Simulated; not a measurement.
# Timings for CH2Cl2FGe: r²SCAN, CCSD(T) and more

CH2Cl2FGe (SMILES F[CH2][Ge+]([Cl])[Cl]) has 7 atoms, and is taken here with a charge of +1 and with spin multiplicity 1. A run at the CCSD(T)/def2-SVP level (106 basis functions) finished in 6.3 s, on 2 threads of an Intel Xeon 6975P-C (Granite Rapids). Every run below took under ten seconds.

Neighbour distances: Ge–Cl 2.09 Å, Ge–C 2.01 Å, C–F 1.34 Å, C–H 1.11 Å. Single points, computed with an electronic-structure code. Each run used 2 threads of an Intel Xeon 6975P-C (Granite Rapids).
- PBE0 (def2-TZVPD, 241 functions; also forces): 7.5 s; energy −3135.69663 hartree, HOMO–LUMO gap 6.21 eV
- MP2 (def2-TZVPP, 222 functions; 21 frozen orbitals): 3.6 s; energy −3133.70860 hartree, correlation energy −1.01017 hartree
- CCSD(T) (def2-SVP, 106 functions; 21 frozen orbitals): 6.3 s; energy −3132.78608 hartree, correlation energy −0.84638 hartree

No ratio to PBE0/def2-TZVPD is drawn for MP2/def2-TZVPP or CCSD(T)/def2-SVP, since the runs differ in settings.

Another geometry was used too. Neighbour distances: Ge–Cl 2.06 to 2.07 Å, Ge–C 2.12 Å, C–F 1.33 Å, C–H 1.10 Å. Single point, computed with an electronic-structure code. Settings: def2-SVP (106 functions); no search from other starts. r²SCAN-D4 took 1.1 s on 2 threads of an Intel Xeon 6975P-C (Granite Rapids). Result: energy −3135.51892 hartree, HOMO–LUMO gap 4.37 eV.

The CCSD(T)/def2-SVP run was launched with `dft run input.yaml --threads 2 --pin off --max-ram 4350MiB --events-out events.jsonl --progress --plain --runs-dir runs`.

Each time is the wall time of a single run on a shared host, where other jobs can slow it. The program was a development build of December 2026, and later builds may differ in speed. Unless noted, its times include a search for a lower state from other starts. Results belong to these settings; their convergence is not shown here.
